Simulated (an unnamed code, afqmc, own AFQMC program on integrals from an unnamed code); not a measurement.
# CHAlS: results and run times by method

CHAlS has 4 atoms, and is taken here as neutral and with spin multiplicity 1. A run at the CCSDT(Q)/cc-pVDZ level (55 basis functions) took 55 s in the unnamed code, on 1 thread of an Arm Neoverse V1.

Neighbour distances: Al–S 2.02 Å, Al–C 1.95 Å, C–H 1.10 Å. The geometry need not be a minimum. Single points, run with the unnamed code.

| Method | Basis | Energy (hartree) | Correlation energy (hartree) | Wall time | Hardware | Notes |
| --- | --- | --- | --- | --- | --- | --- |
| BLYP | cc-pVDZ (55 functions) | −679.19968 | – | 6.5 s | 1 thread, Arm Neoverse V1 | unrestricted |
| PBE | cc-pVDZ (55 functions) | −678.84965 | – | 5.5 s | 1 thread, Arm Neoverse V1 | unrestricted |
| B97M-V | cc-pVDZ (55 functions) | −679.05453 | – | 22 s | 1 thread, Arm Neoverse V1 | unrestricted |
| r²SCAN | cc-pVDZ (55 functions) | −679.13780 | – | 17 s | 1 thread, Arm Neoverse V1 | unrestricted |
| HF | cc-pVDZ (55 functions) | −677.81438 | – | 3.5 s | 1 thread, Arm Neoverse V1 | unrestricted |
| B3LYP | cc-pVDZ (55 functions) | −679.24626 | – | 7.0 s | 1 thread, Arm Neoverse V1 | unrestricted |
| PBE0 | cc-pVDZ (55 functions) | −678.90655 | – | 6.5 s | 1 thread, Arm Neoverse V1 | unrestricted |
| ωB97M-V | cc-pVDZ (55 functions) | −679.14963 | – | 28 s | 1 thread, Arm Neoverse V1 | unrestricted |
| B2PLYP | cc-pVDZ (55 functions) | −678.90773 | – | 11 s | 1 thread, Arm Neoverse V1 | 11 frozen orbitals; unrestricted |
| MP2 | STO-3G (24 functions) | −670.09837 | −0.08867 | 0.99 s | 1 thread, Arm Neoverse V1 | 11 frozen orbitals; unrestricted; also forces |
| RPA@PBE | cc-pVDZ (55 functions) | −678.27010 | −0.49919 | 11 s | 1 thread, Arm Neoverse V1 | 11 frozen orbitals; unrestricted |
| SC-NEVPT2(2,2) | cc-pVDZ (55 functions) | −678.06253 | – | 3.0 s | 1 thread, Arm Neoverse V1 | frozen core |
| CCSD(T) | cc-pVDZ (55 functions) | −678.11535 | −0.33329 | 1.5 s | 1 thread, Arm Neoverse V1 | 11 frozen orbitals |
| CCSD(T) | def2-TZVPP (129 functions) | −678.22622 | −0.41713 | 14 s | 1 thread, Arm Neoverse V2 | 11 frozen orbitals |
| CCSDT(Q) | cc-pVDZ (55 functions) | −678.12086 | −0.33879 | 55 s | 1 thread, Arm Neoverse V1 | 11 frozen orbitals |

At the same numerical settings on the same kind of machine, CCSDT(Q)/cc-pVDZ took about 18 times as long as SC-NEVPT2(2,2)/cc-pVDZ. No ratio to SC-NEVPT2(2,2)/cc-pVDZ is drawn for CCSD(T)/cc-pVDZ or CCSD(T)/def2-TZVPP, since the runs differ in hardware or settings. ⟨S²⟩ of the unrestricted determinant reaches 0.93, against 0.00 for a pure spin state. CCSDT(Q)/cc-pVDZ lies 5.51 millihartree below CCSD(T)/cc-pVDZ. The T1 diagnostic reaches 0.053, so coupled cluster is less dependable here than usual.

The geometry is the same as above. Single point, run with afqmc (an in-house AFQMC program). Settings: cc-pVDZ (55 functions); 14 correlated electrons; integrals made beforehand. AFQMC/HF (phaseless, with the HF trial state; statistical error 3.05 millihartree) result: energy −678.13406 hartree.

The CCSDT(Q)/cc-pVDZ run was launched with `dft run in.yaml --threads 1 --pin off --events-out ev --progress --plain --max-ram 2393MiB`.

Each time is the wall time of a single run on a host shared with other jobs, which makes it rough. The times of the unnamed code are those of a development build of December 2026. Unless noted, its times include a search for a lower state from other starts. The results hold for the settings shown, and need not be converged.
